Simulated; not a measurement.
# Timings for LiBSi2H6: PBE, CCSD(T) and more

LiBSi2H6 has 10 atoms, and is taken here as neutral and with spin multiplicity 1. A run at the CCSD(T)/def2-TZVPP level (218 basis functions) took 50 s, on 2 threads of an Intel Xeon Platinum 8559C (Emerald Rapids).

Neighbour distances include: B–Si 1.85 to 1.98 Å, Li–Si 2.56 to 2.87 Å, Li–B 2.22 Å, Si–H 1.49 to 1.55 Å. Single points, computed with an electronic-structure code. Settings: def2-TZVPP (218 functions). Each run used 2 threads of an Intel Xeon Platinum 8559C (Emerald Rapids).
- PBE-D4: 2.6 s; energy −614.59461 hartree
- r²SCAN-D4: 4.3 s; energy −614.88700 hartree
- B3LYP-D4: 3.7 s; energy −615.03492 hartree
- PBE0-D4: 3.8 s; energy −614.66518 hartree, HOMO–LUMO gap 4.12 eV
- ωB97M-V: 9.0 s; energy −614.87623 hartree
- CCSD(T) (11 frozen orbitals): 50 s; energy −613.97550 hartree, correlation energy −0.49908 hartree

At the same numerical settings on the same kind of machine, r²SCAN-D4 took about 1.6 times as long as PBE-D4, ωB97M-V about 3.4 times and CCSD(T) about 19 times.

The CCSD(T) run was launched with `dft run in.yaml --threads 2 --pin off --events-out ev --progress --plain --max-ram 4352MiB`.

Each time is the wall time of a single run on a shared host, where other jobs can slow it. The times of the program are those of a development build of December 2026. Unless noted, its times include a search for a lower state from other starts. The results hold for the settings shown, and need not be converged.
